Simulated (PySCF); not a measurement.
# The cost of calculations on C3H9FSSi

C3H9FSSi has 15 atoms, and is taken here as neutral and with spin multiplicity 1. An NMR calculation at the ωB97X-D/pcSseg-1 level (161 basis functions) finished in 20 s in PySCF, on 1 thread of an AMD EPYC 7B13 (Zen 3). Every run below took under a minute.

Neighbour distances include: Si–S 2.69 Å, C–S 1.80 to 1.82 Å, Si–C 1.93 Å, C–F 1.36 Å. NMR calculation, run with PySCF 2.14.0 (with in-house routines). Settings: pcSseg-1 (161 functions); density fitting; continuum solvent, acetonitrile. ωB97X-D took 20 s on 1 thread of an AMD EPYC 7B13 (Zen 3). Result: mean C shielding 141.2 ppm, mean H shielding 28.12 ppm, HOMO–LUMO gap 11.18 eV.

The geometry is the same as above. Single point, computed with PySCF 2.14.0 (with in-house routines). Settings: cc-pVDZ (137 functions); density fitting; continuum solvent, acetonitrile. M06-2X took 11 s on 1 thread of an AMD EPYC 7B13 (Zen 3). Result: energy −907.09329 hartree, HOMO–LUMO gap 9.62 eV, dipole 1.41 D.

Each time is the wall time of a single run on a shared host, where other jobs can slow it. The results hold for the settings shown, and need not be converged.
